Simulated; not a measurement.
# GaBSnNH3: results and run times by method

GaBSnNH3 has 7 atoms, and is taken here as neutral and with spin multiplicity 1. A run at the r²SCAN-D4/def2-SVP level (101 basis functions) took 1.8 s, on 1 thread of an Intel Xeon 6975P-C (Granite Rapids).

Neighbour distances include: B–Sn 2.35 Å, Ga–N 1.96 Å, B–N 1.40 Å, Sn–H 1.80 Å. Single points, computed with an electronic-structure code. Each run used 1 thread of an Intel Xeon 6975P-C (Granite Rapids).
- r²SCAN-D4 (def2-SVP, 101 functions; no search from other starts; core potential): 1.8 s; energy −2220.27758 hartree, HOMO–LUMO gap 1.61 eV
- HF (STO-3G, 58 functions): 2.6 s; energy −7943.97593 hartree

No ratio is drawn from the two times, since the runs differ in settings.

The r²SCAN-D4/def2-SVP run was launched with `dft run input.yaml --threads 1 --pin off --max-ram 2610MiB --events-out events.jsonl --progress --plain --runs-dir runs`.

Each time is the wall time of a single run on a host shared with other jobs, which makes it rough. The program was a development build of December 2026, and later builds may differ in speed. Unless noted, its times include a search for a lower state from other starts. The results hold for the settings shown, and need not be converged.
